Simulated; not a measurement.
# What HF and r²SCAN cost for P2SeS

P2SeS (SMILES P#[S+].[P-]=[Se]) has 4 atoms, and is taken here as neutral and with spin multiplicity 1. A run at the r²SCAN-D4/def2-SVP level (86 basis functions) needed 5.1 s, on 2 threads of an Intel Xeon at 2.5 GHz (Skylake/Cascade Lake). Every run below took under ten seconds.

Neighbour distances: P–Se 2.04 Å, P–S 1.92 Å. No bond of normal length joins PS and PSe, which come within 3.83 Å. Single points, computed with an electronic-structure code. Each one ran with 2 threads of an Intel Xeon at 2.5 GHz (Skylake/Cascade Lake).

| Method | Basis | Energy (hartree) | Wall time | Notes |
| --- | --- | --- | --- | --- |
| r²SCAN-D4 | def2-SVP (86 functions) | −3481.66786 | 5.1 s | no search from other starts |
| HF | STO-3G (45 functions) | −3440.30472 | 5.1 s |  |

No cost ratio is given, since the runs differ in settings.

The r²SCAN-D4/def2-SVP run was launched with `dft run input.yaml --threads 2 --pin off --max-ram 4350MiB --events-out events.jsonl --progress --plain --runs-dir runs`.

Each time is the wall time of a single run on a shared host, where other jobs can slow it. The times of the program are those of a development build of December 2026. Unless noted, its times include a search for a lower state from other starts. Results belong to these settings; their convergence is not shown here.
